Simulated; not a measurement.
# Li63TiO32 at 2 levels of theory: results, times and hardware

The system is a supercell of composition Li63TiO32 with a charge of −1 per cell. A run at the HSE06 level (96 atoms, 1×1×1 shifted k mesh) took 4.5 min, on 7 threads of an Arm Neoverse V2. Every run below took under five minutes.

Starting cell: 96 atoms, edges of 9.160 Å, angles of 90°, 8.01 Å³ per atom. Relaxation of the atoms, run with an electronic-structure code. Further output: populations. Settings: plane waves to 420 eV with PAW; a 1×1×1 shifted k mesh; spin-polarised; symmetry off. PBEsol took 12 s on one NVIDIA GB200 GPU and 8 threads of an Arm Neoverse V2. Result: gap 0.45 eV, net moment 4.00 μB.

Cell: 96 atoms, edges of 9.160 Å, angles of 90°, 8.01 Å³ per atom. Its atoms' positions may differ from those above. Single point with forces, populations and analysis of states, run with an electronic-structure code. Settings: plane waves to 420 eV with PAW; a 1×1×1 shifted k mesh; no spin polarisation; symmetry off. HSE06 took 4.5 min on 7 threads of an Arm Neoverse V2. Result: gap 1.50 eV, largest force 0.602 eV/Å.

The forces show that the atoms are well away from equilibrium.

The HSE06 run was launched with `dft run in.yaml --threads 7 --pin off --max-ram 13300MiB --runs-dir r --events-out ev --progress --plain`.

Each time is the wall time of a single run on a host shared with other jobs, which makes it rough. Other jobs may have used the GPU too. The times of the program are those of a development build of December 2026. With spin, its times can include a search for a lower state. Gaps lie between the cell's highest filled and lowest empty level on the k mesh. Results belong to these settings; their convergence is not shown here.
